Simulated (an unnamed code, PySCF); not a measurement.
# Timings for C4H5FO2Si: r²SCAN, CCSD(T) and more

C4H5FO2Si (SMILES O=C1OCC=C1[SiH2]F) has 13 atoms, and is taken here as neutral and with spin multiplicity 1. A run at the CCSD(T)/def2-SVP level (141 basis functions) needed 33 s in the unnamed code, on 4 threads of an Arm Neoverse V1.

Neighbour distances include: Si–F 1.63 Å, Si–C 1.87 Å, C–O 1.20 to 1.42 Å, C–C 1.34 to 1.50 Å. Single points, run with the unnamed code. Each one ran with 4 threads of an Arm Neoverse V1.
- MP2 (def2-TZVPP, 329 functions; 12 frozen orbitals): 9.3 s; energy −694.17336 hartree, correlation energy −1.44681 hartree
- CCSD(T) (def2-SVP, 141 functions; 12 frozen orbitals): 33 s; energy −693.36864 hartree, correlation energy −1.23320 hartree

No ratio is drawn from the two times, since the runs differ in settings.

Another geometry was used too. Neighbour distances include: Si–F 1.62 Å, Si–C 1.87 Å, C–O 1.20 to 1.41 Å, C–C 1.33 to 1.49 Å. NMR calculation with field gradients and fields on a grid, run with PySCF 2.14.0 (with in-house routines). Settings: pcSseg-1 (168 functions); density fitting; PBE0. Result: mean C shielding 45.1 ppm, mean H shielding 25.88 ppm, HOMO–LUMO gap 6.49 eV.

Neighbour distances include: Si–F 1.62 Å, Si–C 1.87 Å, C–O 1.20 to 1.41 Å, C–C 1.33 to 1.49 Å. Single point, run with the unnamed code. Settings: def2-SVP (141 functions); no search from other starts. r²SCAN-D4 took 1.8 s on 4 threads of an Arm Neoverse V1. Result: energy −694.64146 hartree.

The CCSD(T)/def2-SVP run was launched with `dft run input.yaml --threads 4 --pin off --max-ram 7830MiB --events-out events.jsonl --progress --plain --runs-dir runs`.

Times are wall-clock times, each measured once on a host shared with other jobs, which makes it rough. The times of the unnamed code are those of a development build of December 2026. Unless noted, its times include a search for a lower state from other starts. Results belong to these settings; their convergence is not shown here.
